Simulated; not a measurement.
Timings for In32AlP32: PBEsol and r²SCAN

The system is a supercell of composition In32AlP32. A run at the r²SCAN level (65 atoms, 1×1×1 shifted k mesh) finished in 13 s, on one NVIDIA H100 GPU and 4 threads of an AMD EPYC 7R13 (Zen 3).

Cell: 65 atoms, edges of 11.756 Å, angles of 90°, 25.00 Å³ per atom. Single point with forces, populations and analysis of states, run with an electronic-structure code. Settings: plane waves to 500 eV with PAW; a 1×1×1 shifted k mesh; spin-polarised; symmetry off. r²SCAN took 13 s on one NVIDIA H100 GPU and 4 threads of an AMD EPYC 7R13 (Zen 3). Result: gap 0.12 eV, largest force 0.081 eV/Å, net moment 0.99 μB.

Starting cell: 65 atoms, edges of 11.756 Å, angles of 90°, 25.00 Å³ per atom. Its atoms' positions may differ from those above. Relaxation of the atoms, computed with an electronic-structure code. Further output: populations. Settings: plane waves to 420 eV with PAW; a 1×1×1 shifted k mesh; spin-polarised; symmetry off. PBEsol took 23 s on one NVIDIA H100 GPU and 4 threads of an AMD EPYC 7R13 (Zen 3). Result: gap 0.04 eV, net moment 0.72 μB.

The r²SCAN run was launched with:
    dft run in.yaml --threads 4 --pin off --max-ram 42750MiB --runs-dir r --events-out ev --progress --plain --backend cuda --devices 0, --max-vram 37GiB

Times are wall-clock times, each measured once on a host shared with other jobs, which makes it rough. Other jobs may have used the GPU too. The program was a development build of December 2026, and later builds may differ in speed. With spin, its times can include a search for a lower state. Gaps lie between the cell's highest filled and lowest empty level on the k mesh. The results hold for the settings shown, and need not be converged.
